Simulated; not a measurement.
# What HF and r²SCAN cost for C2H7GeNa

C2H7GeNa has 11 atoms, and is taken here as neutral and with spin multiplicity 1. A run at the r²SCAN-D4/def2-SVP level (110 basis functions) took 2.9 s, on 2 threads of an Arm Neoverse V1.

Neighbour distances include: Na–Ge 2.77 Å, Ge–C 2.04 Å, C–C 1.52 Å, Na–H 1.82 Å. Single points, computed with an electronic-structure code. Hardware for each run: 2 threads of an Arm Neoverse V1.

| Method | Basis | Energy (hartree) | Wall time | Notes |
| --- | --- | --- | --- | --- |
| r²SCAN-D4 | def2-SVP (110 functions) | −2319.21084 | 2.9 s | no search from other starts |
| HF | STO-3G (44 functions) | −2290.39795 | 0.22 s |  |

No cost ratio is given, since the runs differ in settings.

The r²SCAN-D4/def2-SVP run was launched with `dft run input.yaml --threads 2 --pin off --max-ram 4350MiB --events-out events.jsonl --progress --plain --runs-dir runs`.

Times are wall-clock times, each measured once on a host shared with other jobs, which makes it rough. The times of the program are those of a development build of December 2026. Unless noted, its times include a search for a lower state from other starts. Results belong to these settings; their convergence is not shown here.
